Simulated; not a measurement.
How long does r²SCAN take for CHBFI?

CHBFI (SMILES F[BH-]=[C+]I) has 5 atoms, and is taken here as neutral and with spin multiplicity 1. A run at the r²SCAN-D4/def2-SVP level (73 basis functions) took 1.4 s, on 1 thread of an Arm Neoverse V2. Every run below took under ten seconds.

Neighbour distances: C–I 2.01 Å, B–F 1.32 Å, B–C 1.40 Å, B–H 1.19 Å. Single points, run with an electronic-structure code. Hardware for each run: 1 thread of an Arm Neoverse V2.

Method     Basis                    Energy (hartree)  Wall time  Notes
r²SCAN-D4  def2-SVP (73 functions)  −460.92302        1.4 s      no search from other starts; core potential
HF         STO-3G (43 functions)    −7010.99306       0.38 s

No ratio is drawn from the two times, since the runs differ in settings.

The r²SCAN-D4/def2-SVP run was launched with:
    dft run input.yaml --threads 1 --pin off --max-ram 2610MiB --events-out events.jsonl --progress --plain --runs-dir runs

Each time is the wall time of a single run on a host shared with other jobs, which makes it rough. The program was a development build of December 2026, and later builds may differ in speed. Unless noted, its times include a search for a lower state from other starts. Results belong to these settings; their convergence is not shown here.
